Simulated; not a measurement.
# How long does CCSD(T) take for CHAlFSi?

CHAlFSi (SMILES [F][Al][CH]=[Si]) has 5 atoms, and is taken here as neutral and with spin multiplicity 2. A run at the CCSD(T)/def2-SVP level (69 basis functions) needed 7.5 s, on 1 thread of an Intel Xeon Platinum 8375C (Ice Lake). Every run below took under a minute.

Neighbour distances: Al–F 1.68 Å, Si–C 1.70 Å, Al–C 1.95 Å, C–H 1.10 Å. Single points, run with an electronic-structure code. Settings: unrestricted. Each one ran with 1 thread of an Intel Xeon Platinum 8375C (Ice Lake).

| Method | Basis | Energy (hartree) | Correlation energy (hartree) | Dipole (D) | Wall time | Notes |
| --- | --- | --- | --- | --- | --- | --- |
| PBE0 | def2-TZVPD (172 functions) | −670.14833 | – | 1.84 | 12 s | also forces |
| MP2 | def2-TZVPP (160 functions) | −669.36366 | −0.55961 | – | 19 s | 12 frozen orbitals |
| CCSD(T) | def2-SVP (69 functions) | −668.92259 | −0.47878 | – | 7.5 s | 12 frozen orbitals |

No ratio to PBE0/def2-TZVPD is drawn for MP2/def2-TZVPP or CCSD(T)/def2-SVP, since the runs differ in settings.

The CCSD(T)/def2-SVP run was launched with `dft run input.yaml --threads 1 --pin off --max-ram 2610MiB --events-out events.jsonl --progress --plain --runs-dir runs`.

Each time is the wall time of a single run on a host shared with other jobs, which makes it rough. The times of the program are those of a development build of December 2026. Unless noted, its times include a search for a lower state from other starts. The results hold for the settings shown, and need not be converged.
